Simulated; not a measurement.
# The cost of calculations on WCu2Se4

The system is a crystal of composition WCu2Se4. A relaxation of cell and atoms at the r²SCAN+rVV10 level (7 atoms, 4×4×8 k mesh) finished in 5.2 min, on 4 threads of an Intel Xeon 6975P-C (Granite Rapids). Every run below took under ten minutes.

Starting cell: 7 atoms, space group C2/m, edges of 7.487, 7.487 and 2.829 Å, angles of 87.6°, 87.6° and 56.7°, 18.91 Å³ per atom. Relaxation of cell and atoms, computed with an electronic-structure code. Settings: plane waves to 500 eV with PAW; a 4×4×8 k mesh; no spin polarisation. r²SCAN+rVV10 took 5.2 min on 4 threads of an Intel Xeon 6975P-C (Granite Rapids). Result: relaxed volume 19.52 Å³/atom, no gap.

Starting cell: 7 atoms, space group C2/m, edges of 6.315, 6.315 and 4.828 Å, angles of 90.9°, 90.9° and 64.2°, 24.76 Å³ per atom. Relaxation of cell and atoms, computed with an electronic-structure code. Settings: plane waves to 420 eV with PAW; a 4×4×4 k mesh; no spin polarisation. PBEsol took 83 s on 4 threads of an Intel Xeon 6975P-C (Granite Rapids). Result: relaxed volume 18.91 Å³/atom, no gap.

The r²SCAN+rVV10 run was launched with `dft run input.yaml --threads 4 --pin off --max-ram 4608MiB --backend cpu --events-out ev --progress --plain --runs-dir out`.

Each time is the wall time of a single run on a host shared with other jobs, which makes it rough. The times of the program are those of a development build of December 2026. Results belong to these settings; their convergence is not shown here.
